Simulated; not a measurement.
# How long does r²SCAN take for Ba3Pb5?

The system is a crystal of composition Ba3Pb5. A relaxation of cell and atoms at the r²SCAN level (16 atoms, 5×5×3 k mesh) finished in 60 s, on 6 threads of an AMD EPYC 9R45 (Zen 5). Every run below took under ten minutes.

Starting cell: 16 atoms, space group Cmcm, edges of 7.183, 7.183 and 11.380 Å, angles of 90°, 90° and 78.1°, 35.91 Å³ per atom. Relaxations of cell and atoms, run with an electronic-structure code. Settings: no spin polarisation.
- PBE (plane waves to 420 eV with PAW; 6×6×4 mesh): 7.3 min on 4 threads of an AMD EPYC 7R43 (Zen 3); relaxed volume 37.98 Å³/atom, no gap
- r²SCAN (plane waves to 500 eV with PAW (an earlier set); 5×5×3 mesh): 60 s on 6 threads of an AMD EPYC 9R45 (Zen 5); relaxed volume 37.40 Å³/atom, no gap

No ratio is drawn from the two times, since the runs differ in hardware and settings.

The r²SCAN run was launched with `dft run input.yaml --threads 6 --pin off --max-ram 14336MiB --backend cpu --events-out ev --progress --plain --runs-dir out`.

Times are wall-clock times, each measured once on a shared host, where other jobs can slow it. The times of the program are those of a development build of December 2026. The results hold for the settings shown, and need not be converged.
